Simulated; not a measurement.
What PBE and CCSD(T) cost for Cu2H

Cu2H has 3 atoms, and is taken here with a charge of +1 and with spin multiplicity 1. A run at the CCSD(T)/def2-TZVPP level (142 basis functions) finished in 7.5 s, on 4 threads of an Arm Neoverse N1, building on an earlier run. Every run below took under ten seconds.

Neighbour distances: Cu–Cu 2.41 Å, Cu–H 1.58 Å. Single points, run with an electronic-structure code. Settings: no search from other starts. Hardware for each run: 4 threads of an Arm Neoverse N1.

Method      Basis                       Energy (hartree)  Correlation energy (hartree)  HOMO–LUMO gap (eV)  Wall time  Notes
PBE-D4      def2-TZVP (96 functions)    −3280.89837       –                             3.06                1.1 s      started from an earlier run
B97M-V      def2-TZVP (96 functions)    −3280.70125       –                             3.39                4.1 s      started from an earlier run
r²SCAN-D4   def2-TZVP (96 functions)    −3281.35317       –                             3.54                2.6 s      started from an earlier run
HF          STO-3G (37 functions)       −3240.94741       –                             7.48                0.40 s
HSE06-D4    def2-TZVP (96 functions)    −3280.89207       –                             4.95                2.2 s      started from an earlier run
r²SCAN0-D4  def2-TZVP (96 functions)    −3281.25247       –                             6.07                3.3 s      started from an earlier run
r²SCANh-D4  def2-TZVP (96 functions)    −3281.31169       –                             4.57                3.6 s      started from an earlier run
PBE-QIDH    def2-TZVP (96 functions)    −3280.33192       –                             –                   2.4 s      18 frozen orbitals; started from an earlier run
MP2         def2-TZVP (96 functions)    −3279.06968       −0.84075                      –                   1.0 s      18 frozen orbitals; started from an earlier run
RPA@PBE     def2-TZVP (96 functions)    −3279.17541       −1.03082                      –                   1.9 s      18 frozen orbitals; started from an earlier run
CCSD(T)     def2-TZVPP (142 functions)  −3279.14162       −0.91088                      –                   7.5 s      18 frozen orbitals; started from an earlier run

No ratio to PBE-D4/def2-TZVP is drawn for the higher levels, because of different settings or a start from an earlier run.

The CCSD(T)/def2-TZVPP run was launched with:
    dft run in.yaml --threads 4 --pin off --events-out ev --progress --plain --max-ram 3916MiB

Each time is the wall time of a single run on a host shared with other jobs, which makes it rough. The program was a development build of December 2026, and later builds may differ in speed. Results belong to these settings; their convergence is not shown here.
